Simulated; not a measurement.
# TaMo16S36 at 4 levels of theory: results, times and hardware

The system is a supercell of composition TaMo16S36 with a charge of −3 per cell. A run at the HSE06 level (53 atoms, 1×1×1 shifted k mesh) needed 2.2 min, on 8 threads of an Intel Xeon Platinum 8375C (Ice Lake). Every run below took under five minutes.

Cell: 53 atoms, edges of 9.367, 9.367 and 12.083 Å, angles of 90°, 90° and 120°, 17.32 Å³ per atom. Single points with forces, computed with an electronic-structure code. Settings: a 1×1×1 shifted k mesh; no spin polarisation. Hardware for each run: 8 threads of an Intel Xeon Platinum 8375C (Ice Lake).
- LDA (plane waves to 420 eV with PAW (an earlier set)): 7.6 s; gap 0.31 eV, largest force 0.397 eV/Å
- PBEsol (plane waves to 420 eV with PAW (an earlier set)): 7.6 s; gap 0.32 eV, largest force 0.225 eV/Å
- r²SCAN (plane waves to 500 eV with PAW (an earlier set)): 20 s; gap 0.39 eV, largest force 0.252 eV/Å
- HSE06 (plane waves to 420 eV with PAW (an earlier set)): 2.2 min; largest force 0.614 eV/Å

On like hardware and at like settings, HSE06 took about 17 times as long as LDA. No ratio to LDA is drawn for r²SCAN, since the runs differ in settings. At one k point in this cell, the results of HSE06 may be off.

The HSE06 run was launched with `dft run input.yaml --threads 8 --pin off --max-ram 18841MiB --backend cpu --events-out ev --progress --plain --runs-dir out`.

Times are wall-clock times, each measured once on a shared host, where other jobs can slow it. The times of the program are those of a development build of December 2026. Gaps lie between the cell's highest filled and lowest empty level on the k mesh. The 1×1×1 mesh is coarse, and a denser one would cost more. The results hold for the settings shown, and need not be converged.
